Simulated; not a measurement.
# What PBE and RPA@PBE cost for C8H21GeN3

C8H21GeN3 has 33 atoms, and is taken here as neutral and with spin multiplicity 1. A run at the RPA@PBE/def2-SVP level (291 basis functions) finished in 25 s, on 4 threads of an Arm Neoverse V2, building on an earlier run. Every run below took under a minute.

Neighbour distances include: Ge–N 1.84 to 1.86 Å, Ge–C 1.96 Å, C–N 1.45 to 1.46 Å, C–C 1.35 to 1.53 Å. Single points, run with an electronic-structure code. Settings: no search from other starts. Each one ran with 4 threads of an Arm Neoverse V2.

| Method | Basis | Energy (hartree) | Correlation energy (hartree) | HOMO–LUMO gap (eV) | Dipole (D) | Wall time | Notes |
| --- | --- | --- | --- | --- | --- | --- | --- |
| PBE-D4 | def2-SVP (291 functions) | −2557.21604 | – | 3.67 | – | 5.5 s | started from an earlier run |
| r²SCAN-D4 | def2-TZVP (515 functions) | −2558.64798 | – | 4.07 | 1.07 | 24 s | started from an earlier run; also forces |
| HF | 6-31G (168 functions) | −2553.35667 | – | 13.19 | – | 3.1 s |  |
| B3LYP-D4 | 6-31G (168 functions) | −2558.39623 | – | 5.56 | – | 5.5 s |  |
| PBE0-D4 | def2-SVP (291 functions) | −2557.34144 | – | 6.03 | – | 12 s | started from an earlier run |
| MP2 | def2-SVP (291 functions) | −2555.15168 | −1.87616 | – | – | 14 s | 20 frozen orbitals; started from an earlier run |
| RPA@PBE | def2-SVP (291 functions) | −2556.19615 | −3.02968 | – | – | 25 s | 20 frozen orbitals; started from an earlier run |

With matching settings and hardware, B3LYP-D4/6-31G took about 1.8 times as long as HF/6-31G. No ratio to HF/6-31G is drawn for PBE0-D4/def2-SVP, MP2/def2-SVP or RPA@PBE/def2-SVP, since the runs differ in settings.

The RPA@PBE/def2-SVP run was launched with `dft run in.yaml --threads 4 --pin off --events-out ev --progress --plain --max-ram 6963MiB`.

Times are wall-clock times, each measured once on a host shared with other jobs, which makes it rough. The times of the program are those of a development build of December 2026. The results hold for the settings shown, and need not be converged.
